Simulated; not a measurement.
# The cost of calculations on Al2Cl6

Al2Cl6 has 8 atoms, and is taken here with a charge of −1 and with spin multiplicity 2. A run at the B2PLYP/def2-SVP level (144 basis functions) finished in 9.0 s, on 4 threads of an Arm Neoverse V1, building on an earlier run. Every run below took under ten seconds.

Neighbour distances: Al–Cl 2.09 to 2.29 Å. Single points, computed with an electronic-structure code. Settings: def2-SVP (144 functions); unrestricted; no search from other starts. Hardware for each run: 4 threads of an Arm Neoverse V1.

| Method | Energy (hartree) | Wall time | Notes |
| --- | --- | --- | --- |
| PBE-D4 | −3244.10192 | 4.2 s | started from an earlier run |
| PBE0-D4 | −3244.37916 | 6.5 s |  |
| B2PLYP | −3244.35988 | 9.0 s | 40 frozen orbitals; started from an earlier run |

No ratio to PBE-D4 is drawn for PBE0-D4 or B2PLYP, because of different settings or a start from an earlier run. The highest filled level lies above zero in at least one run, where the extra charge is then held only by the finite basis.

The B2PLYP run was launched with `dft run in.yaml --threads 4 --pin off --events-out ev --progress --plain --max-ram 4787MiB`.

Each time is the wall time of a single run on a host shared with other jobs, which makes it rough. The times of the program are those of a development build of December 2026. The results hold for the settings shown, and need not be converged.
